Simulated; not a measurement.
The cost of calculations on Pd2Ag2

Pd2Ag2 has 4 atoms, and is taken here as neutral and with spin multiplicity 3, which need not be its ground state. A run at the PBE0-D4/def2-TZVPD level (160 basis functions) took 20 s, on 4 threads of an Arm Neoverse V1. Every run below took under a minute.

Neighbour distances: Pd–Ag 2.60 to 2.76 Å, Pd–Pd 2.51 Å. Single points, run with an electronic-structure code. Settings: def2-TZVPD (160 functions); unrestricted; no search from other starts; core potential. Hardware for each run: 4 threads of an Arm Neoverse V1.

Method     Energy (hartree)  Wall time  Notes
PBE-D4     −549.93072        12 s       started from an earlier run
r²SCAN-D4  −550.03415        31 s       started from an earlier run
PBE0-D4    −549.80549        20 s

No ratio to PBE-D4 is drawn for r²SCAN-D4 or PBE0-D4, because of different settings or a start from an earlier run.

The PBE0-D4 run was launched with:
    dft run in.yaml --threads 4 --pin off --events-out ev --progress --plain --max-ram 3916MiB

Each time is the wall time of a single run on a host shared with other jobs, which makes it rough. The times of the program are those of a development build of December 2026. Results belong to these settings; their convergence is not shown here.
